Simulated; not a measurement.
# What PBE and PBE0 cost for B5H9

B5H9 has 14 atoms, and is taken here as neutral and with spin multiplicity 3, which need not be its ground state. A run at the PBE0-D4/def2-TZVP level (209 basis functions) finished in 9.5 s, on 4 threads of an Arm Neoverse V2. Every run below took under a minute.

Neighbour distances: B–B 1.70 to 1.80 Å, B–H 1.20 to 1.36 Å. Single points, run with an electronic-structure code. Settings: def2-TZVP (209 functions); unrestricted; no search from other starts. Hardware for each run: 4 threads of an Arm Neoverse V2.
- PBE-D4 (started from an earlier run): 8.0 s; energy −129.25566 hartree
- r²SCAN-D4 (started from an earlier run): 12 s; energy −129.38547 hartree
- PBE0-D4: 9.5 s; energy −129.29189 hartree

No ratio to PBE-D4 is drawn for r²SCAN-D4 or PBE0-D4, because of different settings or a start from an earlier run.

The PBE0-D4 run was launched with `dft run in.yaml --threads 4 --pin off --events-out ev --progress --plain --max-ram 4787MiB`.

Times are wall-clock times, each measured once on a host shared with other jobs, which makes it rough. The program was a development build of December 2026, and later builds may differ in speed. The results hold for the settings shown, and need not be converged.
